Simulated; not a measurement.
# What LDA and CCSD(T) cost for B2SiH6O

B2SiH6O has 10 atoms, and is taken here as neutral and with spin multiplicity 1. A run at the CCSD(T)/def2-TZVPP level (219 basis functions) took 65 s, on 2 threads of an Arm Neoverse V2. Every run below took under five minutes.

Neighbour distances include: Si–O 1.65 Å, B–Si 2.17 to 2.25 Å, B–B 1.46 Å, Si–H 1.48 to 1.49 Å. Single points, computed with an electronic-structure code. Each one ran with 2 threads of an Arm Neoverse V2.

| Method | Basis | Energy (hartree) | Correlation energy (hartree) | HOMO–LUMO gap (eV) | Dipole (D) | Wall time | Notes |
| --- | --- | --- | --- | --- | --- | --- | --- |
| LDA | def2-TZVPP (219 functions) | −415.75552 | – | 4.60 | – | 1.3 s |  |
| BLYP-D4 | def2-TZVPP (219 functions) | −418.02346 | – | 4.67 | – | 2.4 s |  |
| B97M-V | def2-TZVPP (219 functions) | −417.99311 | – | 5.09 | – | 10 s |  |
| r²SCAN-D4 | def2-TZVPP (219 functions) | −417.96659 | – | 5.10 | 0.86 | 4.8 s | also forces |
| HSE06-D4 | def2-TZVPP (219 functions) | −417.77552 | – | 5.86 | – | 3.1 s |  |
| LC-ωPBE | def2-TZVPP (219 functions) | −417.88532 | – | 11.44 | – | 2.7 s |  |
| PBE0-D4 | def2-TZVPP (219 functions) | −417.79032 | – | 6.63 | – | 2.8 s |  |
| PBE-QIDH | def2-TZVPP (219 functions) | −417.67978 | – | – | – | 5.5 s | 8 frozen orbitals |
| MP2 | def2-QZVPP (421 functions) | −417.33676 | −0.63848 | – | – | 19 s | 8 frozen orbitals |
| RPA@PBE | def2-TZVPP (219 functions) | −417.66222 | −1.02506 | – | – | 5.5 s | 8 frozen orbitals |
| CCSD(T) | def2-TZVPP (219 functions) | −417.34370 | −0.66113 | – | – | 65 s | 8 frozen orbitals |

On like hardware and at like settings, PBE-QIDH/def2-TZVPP took about 4.2 times as long as LDA/def2-TZVPP, RPA@PBE/def2-TZVPP about 4.2 times and CCSD(T)/def2-TZVPP about 50 times. No ratio to LDA/def2-TZVPP is drawn for r²SCAN-D4/def2-TZVPP or MP2/def2-QZVPP, since the runs differ in settings.

The CCSD(T)/def2-TZVPP run was launched with `dft run in.yaml --threads 2 --pin off --events-out ev --progress --plain --max-ram 4352MiB`.

Each time is the wall time of a single run on a host shared with other jobs, which makes it rough. The program was a development build of December 2026, and later builds may differ in speed. Unless noted, its times include a search for a lower state from other starts. Results belong to these settings; their convergence is not shown here.
